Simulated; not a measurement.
CH4BrClMg at 12 levels of theory: results, times and hardware

CH4BrClMg has 8 atoms, and is taken here as neutral and with spin multiplicity 1. A run at the CCSD(T)/def2-TZVPP level (209 basis functions) needed 2.1 min, on 4 threads of an Arm Neoverse V2.

Neighbour distances: Mg–Br 2.34 Å, Mg–Cl 2.19 Å, Mg–C 2.56 Å, C–H 1.09 to 1.10 Å. Single points, computed with an electronic-structure code. Each one ran with 4 threads of an Arm Neoverse V2.

Method     Basis                       Energy (hartree)  Correlation energy (hartree)  HOMO–LUMO gap (eV)  Wall time  Notes
LDA        def2-TZVPP (209 functions)  −3268.73342       –                             –                   0.90 s
PBE-D4     def2-TZVPP (209 functions)  −3274.37380       –                             –                   1.6 s
B97M-V     def2-TZVPP (209 functions)  −3274.51288       –                             –                   8.0 s
r²SCAN-D4  def2-TZVPP (209 functions)  −3275.04267       –                             –                   3.5 s
HF         STO-3G (45 functions)       −3236.29248       –                             –                   0.15 s
B3LYP-D4   def2-TZVPP (209 functions)  −3275.21579       –                             –                   2.1 s
PBE0-D4    def2-TZVPP (209 functions)  −3274.53282       –                             6.98                2.4 s
ωB97M-V    def2-TZVPP (209 functions)  −3274.92749       –                             –                   7.5 s
PBE-QIDH   def2-TZVPP (209 functions)  −3274.10166       –                             –                   3.9 s      16 frozen orbitals
MP2        def2-QZVPP (399 functions)  −3273.24275       −1.24808                      –                   15 s       16 frozen orbitals
RPA@PBE    def2-TZVPP (209 functions)  −3273.23940       −1.36010                      –                   3.5 s      16 frozen orbitals
CCSD(T)    def2-TZVPP (209 functions)  −3272.84870       −0.92789                      –                   2.1 min    16 frozen orbitals

At the same numerical settings on the same kind of machine, PBE-QIDH/def2-TZVPP took about 2.5 times as long as PBE-D4/def2-TZVPP, RPA@PBE/def2-TZVPP about 2.3 times and CCSD(T)/def2-TZVPP about 83 times. No ratio to PBE-D4/def2-TZVPP is drawn for MP2/def2-QZVPP, since the runs differ in settings.

The CCSD(T)/def2-TZVPP run was launched with:
    dft run in.yaml --threads 4 --pin off --events-out ev --progress --plain --max-ram 9574MiB

Each time is the wall time of a single run on a shared host, where other jobs can slow it. The times of the program are those of a development build of December 2026. Unless noted, its times include a search for a lower state from other starts. Results belong to these settings; their convergence is not shown here.
